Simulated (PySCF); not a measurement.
# Timings for C5H7FNP: BLYP and PBE0

C5H7FNP (SMILES CCn1cpc(F)c1) has 15 atoms, and is taken here as neutral and with spin multiplicity 1. A TDDFT calculation at the PBE0/def2-SVPD level (223 basis functions) needed 45 s in PySCF, on 1 thread of an Arm Neoverse V2. Every run below took under a minute.

Neighbour distances include: C–P 1.72 to 1.76 Å, C–F 1.35 Å, C–N 1.35 to 1.44 Å, C–C 1.36 to 1.53 Å. TDDFT calculations with polarisability, computed with PySCF 2.14.0 (with in-house routines). Settings: def2-SVPD (223 functions); density fitting. Each one ran with 1 thread of an Arm Neoverse V2.
- BLYP (1 singlet and 5 triplets; also fields on a grid): 50 s; lowest singlet excitation 4.91 eV, HOMO–LUMO gap 4.31 eV
- PBE0 (6 singlets and 2 triplets): 45 s; lowest singlet excitation 5.43 eV, HOMO–LUMO gap 6.17 eV

No ratio is drawn from the two times, since the runs differ in settings.

Times are wall-clock times, each measured once on a shared host, where other jobs can slow it. The results hold for the settings shown, and need not be converged.
